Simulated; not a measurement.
# SiAsNH5: results and run times by method

SiAsNH5 (SMILES N[AsH][SiH2+]) has 8 atoms, and is taken here with a charge of +1 and with spin multiplicity 1. A geometry optimisation at the PBE0-D4/def2-SVP level (89 basis functions) finished in 96 s, on 1 thread of an Intel Xeon at 2.5 GHz (Skylake/Cascade Lake). Every run below took under five minutes.

Neighbour distances at the start include: Si–As 2.40 Å, As–N 1.84 Å, As–H 1.50 Å, Si–H 1.47 Å. Geometry optimisations, run with an electronic-structure code.
- PBE-D4 (def2-TZVP, 146 functions): 25 s on 2 threads of an Intel Xeon Platinum 8375C (Ice Lake); energy −2582.35698 hartree
- PBE0-D4 (def2-SVP, 89 functions): 96 s on 1 thread of an Intel Xeon at 2.5 GHz (Skylake/Cascade Lake); energy −2582.00637 hartree

No cost ratio is given, since the runs differ in hardware and settings.

The PBE0-D4/def2-SVP run was launched with `dft run input.yaml --threads 1 --pin off --max-ram 2048MiB --backend cpu --events-out ev --progress --plain --runs-dir out`.

Times are wall-clock times, each measured once on a host shared with other jobs, which makes it rough. The program was a development build of December 2026, and later builds may differ in speed. Unless noted, its times include a search for a lower state from other starts. Results belong to these settings; their convergence is not shown here.
